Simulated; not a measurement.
# Timings for C6H14S: r²SCAN, CCSD(T) and more

C6H14S (SMILES CC(C)CCCS) has 21 atoms, and is taken here as neutral and with spin multiplicity 1. A run at the CCSD(T)/def2-SVP level (172 basis functions) needed 48 s, on 4 threads of an AMD EPYC 7R43 (Zen 3). Every run below took under a minute.

Neighbour distances: C–S 1.83 Å, C–C 1.53 to 1.54 Å, S–H 1.36 Å, C–H 1.11 Å. Single points, run with an electronic-structure code. Each run used 4 threads of an AMD EPYC 7R43 (Zen 3).

| Method | Basis | Energy (hartree) | Correlation energy (hartree) | Wall time | Notes |
| --- | --- | --- | --- | --- | --- |
| MP2 | def2-TZVPP (424 functions) | −634.22911 | −1.24123 | 14 s | 11 frozen orbitals |
| CCSD(T) | def2-SVP (172 functions) | −633.73588 | −1.13844 | 48 s | 11 frozen orbitals |

No cost ratio is given, since the runs differ in settings.

Another geometry was used too. Neighbour distances: C–S 1.83 Å, C–C 1.52 to 1.53 Å, S–H 1.33 Å, C–H 1.09 to 1.10 Å. Single point, run with an electronic-structure code. Settings: def2-SVP (172 functions); no search from other starts. r²SCAN-D4 took 1.9 s on 4 threads of an AMD EPYC 7R43 (Zen 3). Result: energy −634.78847 hartree.

The CCSD(T)/def2-SVP run was launched with `dft run input.yaml --threads 4 --pin off --max-ram 8700MiB --events-out events.jsonl --progress --plain --runs-dir runs`.

Times are wall-clock times, each measured once on a host shared with other jobs, which makes it rough. The times of the program are those of a development build of December 2026. Unless noted, its times include a search for a lower state from other starts. Results belong to these settings; their convergence is not shown here.
